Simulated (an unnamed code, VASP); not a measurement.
Mo3TlTe3 at 4 levels of theory: results, times and hardware

The system is a crystal of composition Mo3TlTe3. A run at the HSE06 level (14 atoms, 6×6×2 k mesh) took 17 min in the unnamed code, on 4 threads of an Intel Xeon Platinum 8488C (Sapphire Rapids).

Cell: 14 atoms, space group P6_3/m, edges of 9.700, 9.700 and 4.594 Å, angles of 90°, 90° and 120°, 26.74 Å³ per atom. Single points with forces, stress, DOS, Bader charges, populations and fields on a grid, run with the unnamed code. Settings: no spin polarisation. Hardware for each run: 4 threads of an Intel Xeon Platinum 8488C (Sapphire Rapids).

Method  Basis                         k mesh  Gap (eV)  Pressure (GPa)  Largest force (eV/Å)  Wall time  Notes
r²SCAN  PAW (an earlier set), 500 eV  4×4×7   0.54      0.0             0.002                 2.4 min    also bands on a path
HSE06   PAW (an earlier set), 420 eV  6×6×2   none      −1.6            0.591                 17 min     also bands on a path
PBE0    PAW (an earlier set), 420 eV  6×6×2   none      −1.6            0.599                 6.9 min

No ratio to r²SCAN is drawn for HSE06 or PBE0, since the runs differ in settings.

Starting cell: 14 atoms, space group P6_3/m, edges of 9.428, 9.428 and 4.583 Å, angles of 90°, 90° and 120°, 25.20 Å³ per atom. Relaxation of cell and atoms, run with the unnamed code. Settings: plane waves to 500 eV with PAW (an earlier set); a 4×4×7 k mesh; no spin polarisation. r²SCAN took 3.3 min on 4 threads of an Intel Xeon Platinum 8488C (Sapphire Rapids). Result: relaxed volume 26.74 Å³/atom, gap 0.54 eV.

The cell is the same as at the start just above. Single point with forces, stress and populations, computed with VASP 6.6.1. Settings: plane waves to 500 eV with PAW (Mo_sv, Te, Tl_d); a 3×3×5 k mesh; spin-polarised; PBE+U (U = 2.4 eV on Mo). Result: gap 0.75 eV, pressure 6.2 GPa, largest force 0.899 eV/Å.

The forces show that the atoms are well away from equilibrium.

The HSE06 run was launched with:
    dft run input.yaml --threads 4 --pin off --max-ram 10240MiB --backend cpu --events-out ev --progress --plain --runs-dir out

Each time is the wall time of a single run on a host shared with other jobs, which makes it rough. The times of the unnamed code are those of a development build of December 2026. Gaps are read on the k mesh, which can miss the band edges. The 6×6×2 mesh is coarse, and a denser one would cost more. The results hold for the settings shown, and need not be converged.
